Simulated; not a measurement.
# Timings for C4H8BBrO: r²SCAN, CCSD(T) and more

C4H8BBrO (SMILES CC1OBCC1Br) has 15 atoms, and is taken here as neutral and with spin multiplicity 1. A run at the CCSD(T)/def2-SVP level (156 basis functions) took 59 s, on 4 threads of an Arm Neoverse V1.

Neighbour distances include: C–Br 1.97 Å, C–O 1.45 Å, B–O 1.36 Å, C–C 1.51 to 1.54 Å. Single points, run with an electronic-structure code. Each run used 4 threads of an Arm Neoverse V1.
- MP2 (def2-TZVPP, 346 functions; 15 frozen orbitals): 12 s; energy −2829.52943 hartree, correlation energy −1.28759 hartree
- CCSD(T) (def2-SVP, 156 functions; 15 frozen orbitals): 59 s; energy −2828.78416 hartree, correlation energy −1.14461 hartree

No cost ratio is given, since the runs differ in settings.

Another geometry was used too. Neighbour distances include: C–Br 1.97 Å, C–O 1.42 Å, B–O 1.33 Å, C–C 1.53 to 1.54 Å. Single point, computed with an electronic-structure code. Settings: def2-SVP (156 functions); no search from other starts. r²SCAN-D4 took 2.5 s on 4 threads of an Arm Neoverse V1. Result: energy −2830.86035 hartree.

The CCSD(T)/def2-SVP run was launched with `dft run input.yaml --threads 4 --pin off --max-ram 7830MiB --events-out events.jsonl --progress --plain --runs-dir runs`.

Each time is the wall time of a single run on a shared host, where other jobs can slow it. The program was a development build of December 2026, and later builds may differ in speed. Unless noted, its times include a search for a lower state from other starts. The results hold for the settings shown, and need not be converged.
